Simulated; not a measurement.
# What PBE and CCSDT(Q) cost for AlAsH3

AlAsH3 has 5 atoms, and is taken here with a charge of +1 and with spin multiplicity 3, which need not be its ground state. A run at the CCSDT(Q)/cc-pVDZ level (60 basis functions) needed 57 s, on 1 thread of an Arm Neoverse V1. Every run below took under a minute.

Neighbour distances: Al–As 2.46 Å, As–H 1.52 to 1.53 Å, Al–H 1.61 Å. Single points, run with an electronic-structure code. Each run used 1 thread of an Arm Neoverse V1.

| Method | Basis | Energy (hartree) | Correlation energy (hartree) | Wall time | Notes |
| --- | --- | --- | --- | --- | --- |
| PBE | cc-pVDZ (60 functions) | −2479.21599 | – | 2.4 s | unrestricted |
| r²SCAN | cc-pVDZ (60 functions) | −2479.65559 | – | 7.5 s | unrestricted |
| HF | cc-pVDZ (60 functions) | −2477.49844 | – | 1.7 s | unrestricted |
| B3LYP | cc-pVDZ (60 functions) | −2479.75924 | – | 3.6 s | unrestricted |
| PBE0 | cc-pVDZ (60 functions) | −2479.30659 | – | 3.7 s | unrestricted |
| ωB97M-V | cc-pVDZ (60 functions) | −2479.53749 | – | 20 s | unrestricted |
| B2PLYP | cc-pVDZ (60 functions) | −2479.14663 | – | 4.5 s | 19 frozen orbitals; unrestricted |
| MP2 | 6-31G (48 functions) | −2477.34892 | −0.21863 | 1.8 s | 14 frozen orbitals; unrestricted |
| RPA@PBE | cc-pVDZ (60 functions) | −2477.77682 | −0.31086 | 3.8 s | 19 frozen orbitals; unrestricted |
| MRCISD+Q(2,4) | STO-3G (30 functions) | −2449.87966 | – | 1.6 s | frozen core; restricted open-shell |
| CCSD(T) | cc-pVDZ (60 functions) | −2477.67478 | −0.17634 | 5.5 s | 19 frozen orbitals; unrestricted |
| CCSDT(Q) | cc-pVDZ (60 functions) | −2477.67623 | −0.17779 | 57 s | 19 frozen orbitals; unrestricted |

No ratio to PBE/cc-pVDZ is drawn for the higher levels, because of different settings or searches for a lower state. CCSDT(Q)/cc-pVDZ lies 1.45 millihartree below CCSD(T)/cc-pVDZ.

The CCSDT(Q)/cc-pVDZ run was launched with `dft run in.yaml --threads 1 --pin off --events-out ev --progress --plain --max-ram 2393MiB`.

Each time is the wall time of a single run on a shared host, where other jobs can slow it. The times of the program are those of a development build of December 2026. Unless noted, its times include a search for a lower state from other starts. Results belong to these settings; their convergence is not shown here.
